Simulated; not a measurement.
What PBE and r²SCAN cost for PdBi

The system is a crystal of composition PdBi. A relaxation of cell and atoms at the r²SCAN level (16 atoms, 5×5×3 k mesh) needed 4.2 min, on 6 threads of an Intel Xeon Platinum 8259CL (Cascade Lake).

Starting cell: 16 atoms, space group Cmc2_1, edges of 5.650, 5.650 and 10.662 Å, angles of 90°, 90° and 79.2°, 20.90 Å³ per atom. Relaxations of cell and atoms, computed with an electronic-structure code. Settings: no spin polarisation.

Method  Basis                         k mesh  Relaxed volume (Å³/atom)  Gap (eV)  Wall time  Hardware
PBE     PAW, 420 eV                   4×4×2   21.96                     none      32 s       8 threads, Intel Xeon 6975P-C (Granite Rapids)
r²SCAN  PAW (an earlier set), 500 eV  5×5×3   21.48                     none      4.2 min    6 threads, Intel Xeon Platinum 8259CL (Cascade Lake)

No cost ratio is given, since the runs differ in hardware and settings.

The r²SCAN run was launched with:
    dft run input.yaml --threads 6 --pin off --max-ram 14336MiB --backend cpu --events-out ev --progress --plain --runs-dir out

Times are wall-clock times, each measured once on a host shared with other jobs, which makes it rough. The times of the program are those of a development build of December 2026. Results belong to these settings; their convergence is not shown here.
